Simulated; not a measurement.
# What PBEsol and HSE06 cost for Al48N48Cl

The system is a supercell of composition Al48N48Cl with a charge of −1 per cell. A run at the HSE06 level (97 atoms, 1×1×1 shifted k mesh) needed 23 s, on one NVIDIA H100 GPU and 4 threads of an AMD EPYC 7R13 (Zen 3).

Cell: 97 atoms, edges of 9.341, 10.787 and 9.967 Å, angles of 90°, 10.35 Å³ per atom. Single point with forces, populations and analysis of states, computed with an electronic-structure code. Settings: plane waves to 420 eV with PAW; a 1×1×1 shifted k mesh; no spin polarisation; symmetry off. HSE06 took 23 s on one NVIDIA H100 GPU and 4 threads of an AMD EPYC 7R13 (Zen 3). Result: gap 4.72 eV, largest force 0.225 eV/Å.

Starting cell: 97 atoms, edges of 9.341, 10.787 and 9.967 Å, angles of 90°, 10.35 Å³ per atom. Its atoms' positions may differ from those above. Relaxation of the atoms, computed with an electronic-structure code. Further output: populations. Settings: plane waves to 420 eV with PAW; a 1×1×1 shifted k mesh; no spin polarisation; symmetry off. PBEsol took 16 s on one NVIDIA H100 GPU and 4 threads of an AMD EPYC 7R13 (Zen 3). Result: gap 3.33 eV.

The HSE06 run was launched with `dft run in.yaml --threads 4 --pin off --max-ram 42750MiB --runs-dir r --events-out ev --progress --plain --backend cuda --devices 0, --max-vram 37GiB`.

Each time is the wall time of a single run on a host shared with other jobs, which makes it rough. Other jobs may have used the GPU too. The times of the program are those of a development build of December 2026. Gaps lie between the cell's highest filled and lowest empty level on the k mesh. Results belong to these settings; their convergence is not shown here.
